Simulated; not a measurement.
# C3H11NSi2 at 3 levels of theory: results, times and hardware

C3H11NSi2 (SMILES C=C[SiH2]N[SiH2]C) has 17 atoms, and is taken here as neutral and with spin multiplicity 1. A run at the CCSD(T)/def2-SVP level (147 basis functions) finished in 67 s, on 2 threads of an Intel Xeon at 2.5 GHz (Skylake/Cascade Lake). Every run below took under five minutes.

Neighbour distances include: Si–N 1.75 to 1.76 Å, Si–C 1.88 to 1.89 Å, C–C 1.35 Å, Si–H 1.50 to 1.51 Å. Single points, run with an electronic-structure code. Each run used 2 threads of an Intel Xeon at 2.5 GHz (Skylake/Cascade Lake).
- MP2 (def2-TZVPP, 362 functions; 14 frozen orbitals): 41 s; energy −753.42527 hartree, correlation energy −0.96498 hartree
- CCSD(T) (def2-SVP, 147 functions; 14 frozen orbitals): 67 s; energy −752.94223 hartree, correlation energy −0.88798 hartree

No ratio is drawn from the two times, since the runs differ in settings.

Another geometry was used too. Neighbour distances include: Si–N 1.73 to 1.74 Å, Si–C 1.88 to 1.89 Å, C–C 1.32 Å, Si–H 1.47 Å. Single point, computed with an electronic-structure code. Settings: def2-SVP (147 functions); no search from other starts. r²SCAN-D4 took 6.3 s on 2 threads of an Intel Xeon at 2.5 GHz (Skylake/Cascade Lake). Result: energy −754.22952 hartree, HOMO–LUMO gap 4.77 eV.

The CCSD(T)/def2-SVP run was launched with `dft run input.yaml --threads 2 --pin off --max-ram 5220MiB --events-out events.jsonl --progress --plain --runs-dir runs`.

Each time is the wall time of a single run on a host shared with other jobs, which makes it rough. The times of the program are those of a development build of December 2026. Unless noted, its times include a search for a lower state from other starts. Results belong to these settings; their convergence is not shown here.
